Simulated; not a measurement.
What HF and r²SCAN cost for GeSiH2BrF

GeSiH2BrF (SMILES F[SiH]=[GeH][Br]) has 6 atoms, and is taken here as neutral and with spin multiplicity 1. A run at the r²SCAN-D4/def2-SVP level (106 basis functions) took 2.0 s, on 2 threads of an Intel Xeon at 2.7 GHz. Every run below took under ten seconds.

Neighbour distances include: Ge–Br 2.37 Å, Ge–Si 2.43 Å, Si–F 1.61 Å, Ge–H 1.81 Å. Single points, run with an electronic-structure code. Each run used 2 threads of an Intel Xeon at 2.7 GHz.

Method     Basis                     Energy (hartree)  Wall time  Notes
r²SCAN-D4  def2-SVP (106 functions)  −5040.90780       2.0 s      no search from other starts
HF         STO-3G (52 functions)     −4981.17455       0.43 s

No cost ratio is given, since the runs differ in settings.

The r²SCAN-D4/def2-SVP run was launched with:
    dft run input.yaml --threads 2 --pin off --max-ram 4350MiB --events-out events.jsonl --progress --plain --runs-dir runs

Each time is the wall time of a single run on a shared host, where other jobs can slow it. The program was a development build of December 2026, and later builds may differ in speed. Unless noted, its times include a search for a lower state from other starts. The results hold for the settings shown, and need not be converged.
